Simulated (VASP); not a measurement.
What PBEsol and HSE06 cost for Si12H2O2

The system is a slab of composition Si12H2O2. A run at the HSE06 level (16 atoms, 4×4×1 k mesh) took 30 min in VASP, with 4 MPI ranks on an AMD EPYC 7R13 (Zen 3).

Cell: 16 atoms, edges of 3.842, 3.842 and 31.967 Å, angles of 90°, 90° and 120°. Single points with forces and stress, run with VASP 6.6.1. Settings: no spin polarisation.

Method  Basis                   k mesh  Gap (eV)  Largest force (eV/Å)  Wall time  Hardware                            Notes
PBEsol  PAW (H, O, Si), 520 eV  6×6×1   0.57      0.143                 20 min     1 MPI rank, virtual AMD Turin
r²SCAN  PAW (H, O, Si), 580 eV  4×4×1   0.91      0.397                 49 min     1 MPI rank, virtual AMD Turin
HSE06   PAW (H, O, Si), 520 eV  4×4×1   1.35      0.541                 30 min     4 MPI ranks, AMD EPYC 7R13 (Zen 3)  PRECFOCK = Fast

No ratio to PBEsol is drawn for r²SCAN or HSE06, since the runs differ in hardware or settings. The times of r²SCAN and HSE06 include a first step with PBE, which took 10 min and 4.3 min. A busy host probably lengthened the runs of PBEsol, r²SCAN and HSE06.

Each step of the HSE06 run was launched with:
    mpirun -np 4 vasp_std > vasp.out

Each time is the wall time of a single run on a shared host, where other jobs can slow it. Gaps lie between the cell's highest filled and lowest empty level on the k mesh. The results hold for the settings shown, and need not be converged.
